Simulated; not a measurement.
# CBeOS at 2 levels of theory: results, times and hardware

CBeOS has 4 atoms, and is taken here as neutral and with spin multiplicity 1. A run at the CCSD(T)/def2-TZVPP level (123 basis functions) took 3.3 s, on 2 threads of an Arm Neoverse V1. Every run below took under ten seconds.

Neighbour distances: Be–S 1.76 Å, C–O 1.13 Å, Be–C 1.70 Å. Single points, run with an electronic-structure code. Hardware for each run: 2 threads of an Arm Neoverse V1.
- PBE0 (def2-TZVPD, 145 functions; also forces): 2.1 s; energy −526.03526 hartree, HOMO–LUMO gap 3.15 eV, dipole 5.69 D
- CCSD(T) (def2-TZVPP, 123 functions; 7 frozen orbitals): 3.3 s; energy −525.61454 hartree, correlation energy −0.65351 hartree

No ratio is drawn from the two times, since the runs differ in settings.

The CCSD(T)/def2-TZVPP run was launched with `dft run input.yaml --threads 2 --pin off --max-ram 4350MiB --events-out events.jsonl --progress --plain --runs-dir runs`.

Each time is the wall time of a single run on a shared host, where other jobs can slow it. The times of the program are those of a development build of December 2026. Unless noted, its times include a search for a lower state from other starts. Results belong to these settings; their convergence is not shown here.
